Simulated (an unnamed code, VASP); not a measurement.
What r²SCAN cost for Cs3InBr6

The system is a crystal of composition Cs3InBr6. A relaxation of cell and atoms at the r²SCAN+rVV10 level (10 atoms, 4×4×4 k mesh) needed 1.9 min in the unnamed code, on 4 threads of an Arm Neoverse V2.

Starting cell: 10 atoms, space group R-3, edges of 8.127 Å, angles of 64.4°, 41.62 Å³ per atom. Relaxation of cell and atoms, computed with the unnamed code. Further output: fields on a grid. Settings: plane waves to 500 eV with PAW; a 4×4×4 k mesh; no spin polarisation. r²SCAN+rVV10 took 1.9 min on 4 threads of an Arm Neoverse V2. Result: relaxed volume 40.96 Å³/atom, gap 3.42 eV.

The cell is the same as at the start above. Single point with forces and stress, computed with VASP 6.6.1. Settings: plane waves to 500 eV with PAW (Br, Cs_sv, In_d); a 4×4×4 k mesh; no spin polarisation; PBEsol. Result: gap 2.81 eV, pressure 0.0 GPa, largest force 0.012 eV/Å.

The r²SCAN+rVV10 run was launched with:
    dft run input.yaml --threads 4 --pin off --max-ram 4608MiB --backend cpu --events-out ev --progress --plain --runs-dir out

Each time is the wall time of a single run on a shared host, where other jobs can slow it. The times of the unnamed code are those of a development build of December 2026. Gaps are read on the k mesh, which can miss the band edges. The results hold for the settings shown, and need not be converged.
